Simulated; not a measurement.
# Timings for Al2N2H6F2: r²SCAN and PBE0

Al2N2H6F2 has 12 atoms, and is taken here as neutral and with spin multiplicity 3, which need not be its ground state. A run at the PBE0/def2-SVPD level (182 basis functions) finished in 51 s, on 2 threads of an Arm Neoverse V1. Every run below took under a minute.

Neighbour distances include: Al–Al 2.80 Å, Al–F 1.67 Å, Al–N 1.92 to 1.98 Å, Al–H 1.59 Å. Single point, run with an electronic-structure code. Settings: def2-SVPD (182 functions); unrestricted. PBE0 took 51 s on 2 threads of an Arm Neoverse V1. Result: energy −796.81639 hartree.

Another geometry was used too. Neighbour distances include: Al–Al 2.74 Å, Al–F 1.65 Å, Al–N 1.94 to 1.97 Å, Al–H 1.54 to 1.55 Å. Single point, run with an electronic-structure code. Settings: def2-SVP (122 functions); unrestricted; no search from other starts. r²SCAN-D4 took 9.3 s on 2 threads of an Arm Neoverse V1. Result: energy −797.12934 hartree.

The PBE0/def2-SVPD run was launched with `dft run input.yaml --threads 2 --pin off --max-ram 5220MiB --events-out events.jsonl --progress --plain --runs-dir runs`.

Each time is the wall time of a single run on a host shared with other jobs, which makes it rough. The program was a development build of December 2026, and later builds may differ in speed. Unless noted, its times include a search for a lower state from other starts. The results hold for the settings shown, and need not be converged.
